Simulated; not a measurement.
# The cost of calculations on GeH6SeO

GeH6SeO has 9 atoms, and is taken here as neutral and with spin multiplicity 1. A run at the CCSD(T)/def2-TZVPP level (211 basis functions) finished in 96 s, on 4 threads of a virtual AMD Turin. Every run below took under five minutes.

Neighbour distances: Ge–O 1.79 Å, Se–H 1.47 Å, Ge–H 1.53 to 1.54 Å, O–H 0.96 Å. No bond of normal length joins GeH4O and H2Se, which come within 2.16 Å. The geometry need not be a minimum. Single points, run with an electronic-structure code. Each one ran with 4 threads of a virtual AMD Turin.

| Method | Basis | Energy (hartree) | Correlation energy (hartree) | HOMO–LUMO gap (eV) | Wall time | Notes |
| --- | --- | --- | --- | --- | --- | --- |
| LDA | def2-TZVPP (211 functions) | −4550.24899 | – | – | 1.3 s |  |
| PBE-D4 | def2-TZVPP (211 functions) | −4556.66321 | – | – | 2.0 s |  |
| B97M-V | def2-TZVPP (211 functions) | −4556.58149 | – | – | 5.5 s |  |
| r²SCAN-D4 | def2-TZVPP (211 functions) | −4557.36830 | – | – | 2.9 s |  |
| HF | STO-3G (47 functions) | −4502.61371 | – | – | 0.25 s |  |
| B3LYP-D4 | def2-TZVPP (211 functions) | −4557.52856 | – | – | 2.7 s |  |
| PBE0-D4 | def2-TZVPP (211 functions) | −4556.79894 | – | 6.59 | 2.6 s |  |
| ωB97M-V | def2-TZVPP (211 functions) | −4557.13265 | – | – | 6.0 s |  |
| B2PLYP | def2-TZVPP (211 functions) | −4556.62658 | – | – | 5.5 s | 19 frozen orbitals |
| MP2 | def2-QZVPP (415 functions) | −4555.09642 | −1.39242 | – | 17 s | 19 frozen orbitals |
| RPA@PBE | def2-TZVPP (211 functions) | −4554.82765 | −1.27940 | – | 3.7 s | 19 frozen orbitals |
| CCSD(T) | def2-TZVPP (211 functions) | −4554.46974 | −0.85976 | – | 96 s | 19 frozen orbitals |

At the same numerical settings on the same kind of machine, B2PLYP/def2-TZVPP took about 2.8 times as long as PBE-D4/def2-TZVPP, RPA@PBE/def2-TZVPP about 1.9 times and CCSD(T)/def2-TZVPP about 49 times. No ratio to PBE-D4/def2-TZVPP is drawn for MP2/def2-QZVPP, since the runs differ in settings.

The CCSD(T)/def2-TZVPP run was launched with `dft run in.yaml --threads 4 --pin off --events-out ev --progress --plain --max-ram 9574MiB`.

Each time is the wall time of a single run on a host shared with other jobs, which makes it rough. The times of the program are those of a development build of December 2026. Unless noted, its times include a search for a lower state from other starts. The results hold for the settings shown, and need not be converged.
